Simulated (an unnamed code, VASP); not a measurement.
# What PBE and G₀W₀@LDA cost for YAgTe2

The system is a crystal of composition YAgTe2. A run at the G₀W₀@LDA level (4 atoms, 2×2×2 k mesh) needed 6.6 min in VASP, with 1 MPI rank on an Intel Xeon.

Cell: 4 atoms, space group R-3m, edges of 7.451 Å, angles of 34.3°, 29.34 Å³ per atom. Single points, computed with VASP 6.6.1. Settings: no spin polarisation.

| Method | Basis | k mesh | Gap (eV) | Pressure (GPa) | Largest force (eV/Å) | Wall time | Hardware | Notes |
| --- | --- | --- | --- | --- | --- | --- | --- | --- |
| PBE | PAW (Ag, Te, Y_sv), 500 eV | 4×4×4 | 0.80 | 0.4 | 0.048 | 1.7 min | 1 MPI rank, Intel Xeon | also forces and stress |
| r²SCAN | PAW (Ag, Te, Y_sv), 550 eV | 2×2×2 | 1.14 | 1.2 | 0.479 | 2.7 min | 1 MPI rank, Intel Xeon | also forces and stress |
| HSE06 | PAW (Ag, Te, Y_sv), 400 eV | 2×2×2 | 1.67 | 0.5 | 0.608 | 6.0 min | 1 MPI rank, Intel Xeon Platinum 8488C (Sapphire Rapids) | also forces and stress |
| G₀W₀@LDA | PAW (Ag_GW, Te_GW, Y_sv_GW), 500 eV | 2×2×2 | 1.18 | – | – | 6.6 min | 1 MPI rank, Intel Xeon | 173 bands; screening to 60 eV; PRECFOCK = Fast |

No ratio to PBE is drawn for r²SCAN, HSE06 or G₀W₀@LDA, since the runs differ in hardware or settings. The 1.18 eV of G₀W₀@LDA is a quasiparticle gap; its starting point has 0.63 eV. The times of r²SCAN and HSE06 include a first step with PBE, which took 47 s and 19 s. Of the 6.6 min for G₀W₀@LDA, the GW step itself took 2.4 min.

Starting cell: 4 atoms, space group R-3m, edges of 7.452 Å, angles of 34.4°, 29.46 Å³ per atom. Relaxations of cell and atoms, computed with the unnamed code. Settings: a 6×6×6 k mesh; no spin polarisation. Hardware for each run: 2 threads of an Arm Neoverse V1.

| Method | Basis | Relaxed volume (Å³/atom) | Gap (eV) | Notes |
| --- | --- | --- | --- | --- |
| PBEsol | PAW, 420 eV | 27.77 | 0.64 | also fields on a grid |
| r²SCAN | PAW, 500 eV | 29.34 | 1.19 |  |

Each step of the G₀W₀@LDA run was launched with `mpirun -np 1 vasp_std > vasp.out`.

Times are wall-clock times, each measured once on a host shared with other jobs, which makes it rough. Gaps are read on the k mesh, which can miss the band edges. The 2×2×2 mesh is coarse, and a denser one would cost more. The results hold for the settings shown, and need not be converged.
